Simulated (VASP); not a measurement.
# How long does r²SCAN take for Be2Ta?

The system is a crystal of composition Be2Ta. A run at the r²SCAN level (6 atoms, 6×6×6 k mesh) finished in 86 s in VASP, with 1 MPI rank on an Intel Xeon Platinum 8259CL (Cascade Lake). Every run below took under ten minutes.

Cell: 6 atoms, space group Fd-3m, edges of 4.604 Å, angles of 60°, 11.50 Å³ per atom. Single points, run with VASP 6.6.1. Settings: no spin polarisation.

| Method | Basis | k mesh | Gap (eV) | Pressure (GPa) | Wall time | Hardware | Notes |
| --- | --- | --- | --- | --- | --- | --- | --- |
| LDA | PAW (Be, Ta_pv), 600 eV | 6×6×6 | none | −6.9 | 19 s | 1 MPI rank, Intel Xeon 6975P-C (Granite Rapids) |  |
| PBEsol | PAW (Be, Ta_pv), 600 eV | 6×6×6 | none | −2.7 | 21 s | 1 MPI rank, Intel Xeon 6975P-C (Granite Rapids) |  |
| r²SCAN | PAW (Be, Ta_pv), 520 eV | 6×6×6 | none | 0.1 | 86 s | 1 MPI rank, Intel Xeon Platinum 8259CL (Cascade Lake) | also fields on a grid |
| r²SCAN | PAW (Be, Ta_pv), 660 eV | 9×9×9 | none | 0.1 | 8.0 min | 1 MPI rank, Intel Xeon Platinum 8481C (Sapphire Rapids) | also fields on a grid |

No ratio to LDA is drawn for r²SCAN (6×6×6 mesh) or r²SCAN (9×9×9 mesh), since the runs differ in hardware and settings. The times of r²SCAN (6×6×6 mesh) and r²SCAN (9×9×9 mesh) include a first step with PBE, which took 20 s and 1.8 min.

Each step of the r²SCAN (6×6×6 mesh) run was launched with `mpirun -np 1 vasp_std > vasp.out`.

Each time is the wall time of a single run on a shared host, where other jobs can slow it. Results belong to these settings; their convergence is not shown here.
